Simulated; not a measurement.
# CHBF2O at 2 levels of theory: results, times and hardware

CHBF2O (SMILES O=BC(F)F) has 6 atoms, and is taken here as neutral and with spin multiplicity 1. A run at the r²SCAN-D4/def2-SVP level (75 basis functions) took 1.7 s, on 2 threads of an Intel Xeon at 2.5 GHz (Skylake/Cascade Lake). Every run below took under ten seconds.

Neighbour distances: C–F 1.36 Å, B–O 1.18 Å, B–C 1.59 Å, C–H 1.10 Å. Single points, run with an electronic-structure code. Hardware for each run: 2 threads of an Intel Xeon at 2.5 GHz (Skylake/Cascade Lake).

| Method | Basis | Energy (hartree) | Wall time | Notes |
| --- | --- | --- | --- | --- |
| r²SCAN-D4 | def2-SVP (75 functions) | −338.07366 | 1.7 s | no search from other starts |
| HF | STO-3G (26 functions) | −332.31267 | 0.25 s |  |

No cost ratio is given, since the runs differ in settings.

The r²SCAN-D4/def2-SVP run was launched with `dft run input.yaml --threads 2 --pin off --max-ram 4350MiB --events-out events.jsonl --progress --plain --runs-dir runs`.

Times are wall-clock times, each measured once on a host shared with other jobs, which makes it rough. The program was a development build of December 2026, and later builds may differ in speed. Unless noted, its times include a search for a lower state from other starts. The results hold for the settings shown, and need not be converged.
